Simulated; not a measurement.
# Ta24O61: results and run times by method

The system is a supercell of composition Ta24O61. A run at the HSE06 level (85 atoms, 1×1×1 k mesh) finished in 14 s, on one NVIDIA H100 GPU and 4 threads of an AMD EPYC 7R13 (Zen 3), building on an earlier run. Every run below took under a minute.

Cell: 85 atoms, edges of 13.272, 13.272 and 10.709 Å, angles of 90°, 90° and 50.9°, 17.22 Å³ per atom. Single points with forces, computed with an electronic-structure code. Settings: a 1×1×1 k mesh; no spin polarisation. Hardware for each run: one NVIDIA H100 GPU and 4 threads of an AMD EPYC 7R13 (Zen 3).

| Method | Basis | Gap (eV) | Largest force (eV/Å) | Wall time | Notes |
| --- | --- | --- | --- | --- | --- |
| PBEsol | PAW (an earlier set), 420 eV | 2.92 | 0.008 | 1.9 s | started from an earlier run |
| r²SCAN | PAW (an earlier set), 500 eV | 3.47 | 0.167 | 2.9 s |  |
| HSE06 | PAW (an earlier set), 420 eV | 4.67 | 0.408 | 14 s | started from an earlier run; also populations and analysis of states |

No ratio to PBEsol is drawn for r²SCAN or HSE06, since the runs differ in settings. From PBEsol to HSE06 the gap goes from 2.92 to 4.67 eV.

Times are wall-clock times, each measured once on a host shared with other jobs, which makes it rough. Other jobs may have used the GPU too. The program was a development build of December 2026, and later builds may differ in speed. Gaps lie between the cell's highest filled and lowest empty level on the k mesh. Results belong to these settings; their convergence is not shown here.
